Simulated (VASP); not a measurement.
# How long does r²SCAN take for Nb2H3?

The system is a crystal of composition Nb2H3. A relaxation of cell and atoms at the r²SCAN level (5 atoms, 6×6×4 k mesh) needed 14 min in VASP, with 1 MPI rank on an Intel Xeon 6975P-C (Granite Rapids).

Starting cell: 5 atoms, space group P-3m1, edges of 3.309, 3.309 and 5.149 Å, angles of 90°, 90° and 120°, 9.77 Å³ per atom. Relaxations of cell and atoms, computed with VASP 6.6.1. Settings: plane waves to 600 eV with PAW (H, Nb_sv); a 6×6×4 k mesh; no spin polarisation. Each one ran with 1 MPI rank on an Intel Xeon 6975P-C (Granite Rapids).
- PBE: 2.4 min; relaxed volume 8.80 Å³/atom, no gap
- r²SCAN: 14 min; relaxed volume 8.74 Å³/atom, no gap

No cost ratio is given, because of possibly different numbers of steps. The cell relaxes to 8.74 Å³ per atom with r²SCAN, against 8.80 with PBE. The time of r²SCAN includes a first step with PBE, which took 14 s.

Each step of the r²SCAN run was launched with `mpirun -np 1 vasp_std > vasp.out`.

Each time is the wall time of a single run on a host shared with other jobs, which makes it rough. Results belong to these settings; their convergence is not shown here.
